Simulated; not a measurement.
# Timings for C8H10N2Ni: PBE, PBE0 and more

C8H10N2Ni has 21 atoms, and is taken here with a charge of −1 and with spin multiplicity 2. A run at the PBE0-D4/def2-TZVP level (415 basis functions) finished in 26 s, on 4 threads of an AMD EPYC 9R45 (Zen 5).

Neighbour distances include: Ni–N 1.94 Å, Ni–C 1.82 Å, C–N 1.28 to 1.44 Å, C–C 1.22 to 1.45 Å. Single points, run with an electronic-structure code. Settings: def2-TZVP (415 functions); unrestricted; no search from other starts. Each one ran with 4 threads of an AMD EPYC 9R45 (Zen 5).

| Method | Energy (hartree) | Wall time | Notes |
| --- | --- | --- | --- |
| PBE-D4 | −1928.06275 | 6.0 s | started from an earlier run |
| r²SCAN-D4 | −1928.55325 | 11 s | started from an earlier run |
| PBE0-D4 | −1928.04807 | 26 s |  |

No ratio to PBE-D4 is drawn for r²SCAN-D4 or PBE0-D4, because of different settings or a start from an earlier run. The highest filled level lies above zero in at least one run, where the extra charge is then held only by the finite basis.

The PBE0-D4 run was launched with `dft run in.yaml --threads 4 --pin off --events-out ev --progress --plain --max-ram 9574MiB`.

Times are wall-clock times, each measured once on a shared host, where other jobs can slow it. The times of the program are those of a development build of December 2026. The results hold for the settings shown, and need not be converged.
